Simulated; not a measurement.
# The cost of calculations on Sc2Cu3

The system is a crystal of composition Sc2Cu3. A run at the r²SCAN level (10 atoms, 10×10×2 k mesh) needed 43 s, on 1 thread of an Intel Xeon 6975P-C (Granite Rapids). Every run below took under a minute.

Cell: 10 atoms, space group P4/mmm, edges of 3.236, 3.236 and 15.489 Å, angles of 90°, 16.22 Å³ per atom. Single points with forces and stress, run with an electronic-structure code. Settings: no spin polarisation. Each run used 1 thread of an Intel Xeon 6975P-C (Granite Rapids).

| Method | Basis | k mesh | Gap (eV) | Pressure (GPa) | Largest force (eV/Å) | Wall time |
| --- | --- | --- | --- | --- | --- | --- |
| PBE | PAW, 420 eV | 6×6×2 | none | 0.1 | 0.070 | 9.6 s |
| r²SCAN | PAW, 500 eV | 10×10×2 | none | −2.5 | 0.176 | 43 s |

No ratio is drawn from the two times, since the runs differ in settings.

The r²SCAN run was launched with `dft run input.yaml --threads 1 --pin off --max-ram 2560MiB --backend cpu --events-out ev --progress --plain --runs-dir out`.

Each time is the wall time of a single run on a host shared with other jobs, which makes it rough. The program was a development build of December 2026, and later builds may differ in speed. The results hold for the settings shown, and need not be converged.
